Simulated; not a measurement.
# What HF and r²SCAN cost for NaSi2H2F

NaSi2H2F (SMILES F[SiH]=[Si+][NaH-]) has 6 atoms, and is taken here as neutral and with spin multiplicity 1. A run at the r²SCAN-D4/def2-SVP level (75 basis functions) needed 8.1 s, on 1 thread of an AMD EPYC (Zen 3).

Neighbour distances include: Si–Si 2.19 Å, Na–Si 2.97 Å, Si–F 1.67 Å, Si–H 1.46 Å. Single points, computed with an electronic-structure code. Each one ran with 1 thread of an AMD EPYC (Zen 3).

| Method | Basis | Energy (hartree) | Wall time | Notes |
| --- | --- | --- | --- | --- |
| r²SCAN-D4 | def2-SVP (75 functions) | −841.75092 | 8.1 s | no search from other starts |
| HF | STO-3G (34 functions) | −829.96553 | 1.2 s |  |

No ratio is drawn from the two times, since the runs differ in settings.

The r²SCAN-D4/def2-SVP run was launched with `dft run input.yaml --threads 1 --pin off --max-ram 2610MiB --events-out events.jsonl --progress --plain --runs-dir runs`.

Times are wall-clock times, each measured once on a host shared with other jobs, which makes it rough. The program was a development build of December 2026, and later builds may differ in speed. Unless noted, its times include a search for a lower state from other starts. The results hold for the settings shown, and need not be converged.
